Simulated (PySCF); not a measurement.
# Timings for C6H14AsB: mPW1PW91 and PBE0

C6H14AsB (SMILES CB(C)C1CC[AsH]C1) has 22 atoms, and is taken here as neutral and with spin multiplicity 1. An NMR calculation at the PBE0/pcSseg-1 level (230 basis functions) took 2.9 min in PySCF, on 1 thread of an Intel Xeon at 2.5 GHz.

Neighbour distances include: C–As 1.99 to 2.00 Å, C–C 1.52 to 1.54 Å, B–C 1.57 to 1.59 Å, As–H 1.53 Å. NMR calculations, run with PySCF 2.14.0 (with in-house routines). Settings: pcSseg-1 (230 functions); density fitting. Each one ran with 1 thread of an Intel Xeon at 2.5 GHz.
- PBE0 (also field gradients and fields on a grid): 2.9 min; mean C shielding 157.5 ppm, mean H shielding 29.81 ppm, HOMO–LUMO gap 6.30 eV
- mPW1PW91: 2.2 min; mean C shielding 156.7 ppm, mean H shielding 29.87 ppm, HOMO–LUMO gap 6.33 eV

No ratio is drawn from the two times, since the runs differ in settings.

Times are wall-clock times, each measured once on a shared host, where other jobs can slow it. Results belong to these settings; their convergence is not shown here.
